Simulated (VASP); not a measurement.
# Timings for In2As2F: PBE and r²SCAN

The system is a slab of composition In2As2F. A run at the r²SCAN-D3(BJ) level (5 atoms, 6×6×1 k mesh) finished in 27 min in VASP, with 1 MPI rank on an AMD EPYC (Zen 5).

Cell: 5 atoms, edges of 4.322, 4.322 and 21.839 Å, angles of 90°, 90° and 120°. Single points with forces and stress, computed with VASP 6.6.1. Settings: a 6×6×1 k mesh; no spin polarisation. Each run used 1 MPI rank on an AMD EPYC (Zen 5).

| Method | Basis | Gap (eV) | Largest force (eV/Å) | Wall time | Notes |
| --- | --- | --- | --- | --- | --- |
| PBE-D3(BJ) | PAW (As, F, In_d), 520 eV | none | 2.468 | 4.5 min |  |
| r²SCAN-D3(BJ) | PAW (As, F, In_d), 580 eV | none | 2.684 | 27 min | also fields on a grid |

No ratio is drawn from the two times, since the runs differ in settings. The forces show that the atoms are well away from equilibrium. The time of r²SCAN-D3(BJ) includes a first step with PBE, which took 5.1 min.

Each step of the r²SCAN-D3(BJ) run was launched with `mpirun -np 1 vasp_std > vasp.out`.

Times are wall-clock times, each measured once on a shared host, where other jobs can slow it. The results hold for the settings shown, and need not be converged.
